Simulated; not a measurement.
The cost of calculations on CH7FSi3

CH7FSi3 (SMILES C[SiH]1[SiH2][SiH]1F) has 12 atoms, and is taken here as neutral and with spin multiplicity 1. A run at the CCSD(T)/def2-TZVPP level (286 basis functions) finished in 4.3 min, on 4 threads of an Arm Neoverse V1. Every run below took under five minutes.

Neighbour distances include: Si–Si 2.31 to 2.36 Å, Si–F 1.60 Å, Si–C 1.87 Å, Si–H 1.49 Å. Single points, run with an electronic-structure code. Hardware for each run: 4 threads of an Arm Neoverse V1.

Method      Basis                        Energy (hartree)  Correlation energy (hartree)  HOMO–LUMO gap (eV)  Dipole (D)  Wall time  Notes
LDA         def2-TZVPP (286 functions)   −1006.23807       –                             3.36                –           2.0 s
revPBE-D4   def2-TZVPP (286 functions)   −1010.55747       –                             3.48                –           3.1 s
B97M-V      def2-TZVPP (286 functions)   −1010.50589       –                             3.80                –           14 s
r²SCAN-D4   def2-TZVPP (286 functions)   −1010.61401       –                             3.83                1.73        7.5 s      also forces
HF          aug-pcseg-2 (403 functions)  −1008.28032       –                             –                   1.80        1.7 min    unrestricted; also forces
HSE06-D4    def2-TZVPP (286 functions)   −1010.22744       –                             4.53                –           5.5 s
PBE0-D4     def2-TZVPP (286 functions)   −1010.25466       –                             5.30                –           5.5 s
r²SCAN0-D4  def2-TZVPP (286 functions)   −1010.58579       –                             5.51                –           8.0 s
B2PLYP      def2-TZVPP (286 functions)   −1010.29335       –                             –                   –           8.5 s      17 frozen orbitals
MP2         def2-QZVPP (534 functions)   −1009.17324       −0.84976                      –                   –           33 s       17 frozen orbitals
RPA@PBE     def2-TZVPP (286 functions)   −1009.58323       −1.36600                      –                   –           8.5 s      17 frozen orbitals
CCSD(T)     def2-TZVPP (286 functions)   −1009.16956       −0.87905                      –                   –           4.3 min    17 frozen orbitals

On like hardware and at like settings, B2PLYP/def2-TZVPP took about 4.2 times as long as LDA/def2-TZVPP, RPA@PBE/def2-TZVPP about 4.2 times and CCSD(T)/def2-TZVPP about 130 times. No ratio to LDA/def2-TZVPP is drawn for r²SCAN-D4/def2-TZVPP or MP2/def2-QZVPP, since the runs differ in settings.

The CCSD(T)/def2-TZVPP run was launched with:
    dft run in.yaml --threads 4 --pin off --events-out ev --progress --plain --max-ram 10444MiB

Times are wall-clock times, each measured once on a shared host, where other jobs can slow it. The program was a development build of December 2026, and later builds may differ in speed. Unless noted, its times include a search for a lower state from other starts. Results belong to these settings; their convergence is not shown here.
